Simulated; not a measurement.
# GaSi2H3 at 2 levels of theory: results, times and hardware

GaSi2H3 (SMILES [Si+]1=[SiH][GaH2-]1) has 6 atoms, and is taken here as neutral and with spin multiplicity 1. A run at the r²SCAN-D4/def2-SVP level (83 basis functions) needed 4.8 s, on 1 thread of an AMD EPYC (Zen 3). Every run below took under ten seconds.

Neighbour distances: Ga–Si 2.50 to 2.55 Å, Si–Si 2.33 Å, Ga–H 1.63 to 1.70 Å, Si–H 1.53 Å. Single points, run with an electronic-structure code. Each one ran with 1 thread of an AMD EPYC (Zen 3).
- r²SCAN-D4 (def2-SVP, 83 functions; no search from other starts): 4.8 s; energy −2505.03312 hartree, HOMO–LUMO gap 1.23 eV
- HF (STO-3G, 39 functions): 1.6 s; energy −2473.65903 hartree

No cost ratio is given, since the runs differ in settings.

The r²SCAN-D4/def2-SVP run was launched with `dft run input.yaml --threads 1 --pin off --max-ram 2610MiB --events-out events.jsonl --progress --plain --runs-dir runs`.

Times are wall-clock times, each measured once on a shared host, where other jobs can slow it. The program was a development build of December 2026, and later builds may differ in speed. Unless noted, its times include a search for a lower state from other starts. The results hold for the settings shown, and need not be converged.
